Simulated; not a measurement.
# The cost of calculations on Pd2Si

The system is a crystal of composition Pd2Si. A relaxation of cell and atoms at the r²SCAN level (9 atoms, 9×9×10 k mesh) finished in 1.9 min, on 4 threads of an Intel Xeon Platinum 8375C (Ice Lake).

Starting cell: 9 atoms, space group P-62m, edges of 6.514, 6.514 and 3.535 Å, angles of 90°, 90° and 120°, 14.43 Å³ per atom. Relaxations of cell and atoms, computed with an electronic-structure code. Settings: a 9×9×10 k mesh; no spin polarisation.

| Method | Basis | Relaxed volume (Å³/atom) | Gap (eV) | Wall time | Hardware |
| --- | --- | --- | --- | --- | --- |
| PBE | PAW, 420 eV | 14.43 | none | 5.2 min | 1 thread, Arm Neoverse V1 |
| r²SCAN | PAW, 500 eV | 14.11 | none | 1.9 min | 4 threads, Intel Xeon Platinum 8375C (Ice Lake) |

No cost ratio is given, since the runs differ in hardware and settings.

The r²SCAN run was launched with `dft run input.yaml --threads 4 --pin off --max-ram 8192MiB --backend cpu --events-out ev --progress --plain --runs-dir out`.

Each time is the wall time of a single run on a host shared with other jobs, which makes it rough. The program was a development build of December 2026, and later builds may differ in speed. The results hold for the settings shown, and need not be converged.
